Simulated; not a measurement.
# What PBE and r²SCAN cost for NaTi2P3O12

The system is a periodic cell of composition NaTi2P3O12. A run at the r²SCAN level (36 atoms, 3×3×3 k mesh) finished in 2.0 min, on 1 thread of an Arm Neoverse V2. Every run below took under five minutes.

Cell: 36 atoms, space group R-3c, edges of 8.868 Å, angles of 58.1°, 13.11 Å³ per atom. Single points with forces, stress, populations and field gradients, computed with an electronic-structure code. Settings: a 3×3×3 k mesh; no spin polarisation. Each run used 1 thread of an Arm Neoverse V2.

| Method | Basis | Gap (eV) | Pressure (GPa) | Largest force (eV/Å) | Wall time |
| --- | --- | --- | --- | --- | --- |
| PBE | PAW, 420 eV | 2.50 | 0.2 | 0.161 | 53 s |
| r²SCAN | PAW, 500 eV | 2.85 | −4.9 | 0.322 | 2.0 min |

No cost ratio is given, since the runs differ in settings.

The r²SCAN run was launched with `dft run input.yaml --threads 1 --pin off --max-ram 2560MiB --backend cpu --events-out ev --progress --plain --runs-dir out`.

Times are wall-clock times, each measured once on a host shared with other jobs, which makes it rough. The times of the program are those of a development build of December 2026. Gaps are read on the k mesh, which can miss the band edges. The results hold for the settings shown, and need not be converged.
